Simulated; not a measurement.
# How long does B3LYP take for CHNTe?

CHNTe has 4 atoms, and is taken here as neutral and with spin multiplicity 1. A run at the B3LYP-D4/def2-TZVPP level (126 basis functions) took 1.2 s, on 2 threads of an Arm Neoverse V2.

Neighbour distances: N–Te 1.81 Å, C–Te 1.91 Å, C–H 1.10 Å. Single points, run with an electronic-structure code. Settings: def2-TZVPP (126 functions); core potential. Each one ran with 2 threads of an Arm Neoverse V2.

| Method | Energy (hartree) | HOMO–LUMO gap (eV) | Wall time |
| --- | --- | --- | --- |
| PBE-D4 | −361.15754 | – | 1.2 s |
| r²SCAN-D4 | −361.30858 | – | 2.7 s |
| B3LYP-D4 | −361.33838 | – | 1.2 s |
| PBE0-D4 | −361.13861 | 2.56 | 1.2 s |
| ωB97M-V | −361.15990 | – | 12 s |

On like hardware and at like settings, r²SCAN-D4 took about 2.2 times as long as PBE-D4, and ωB97M-V about 9.9 times.

The B3LYP-D4 run was launched with `dft run in.yaml --threads 2 --pin off --events-out ev --progress --plain --max-ram 4352MiB`.

Each time is the wall time of a single run on a shared host, where other jobs can slow it. The times of the program are those of a development build of December 2026. Unless noted, its times include a search for a lower state from other starts. Results belong to these settings; their convergence is not shown here.
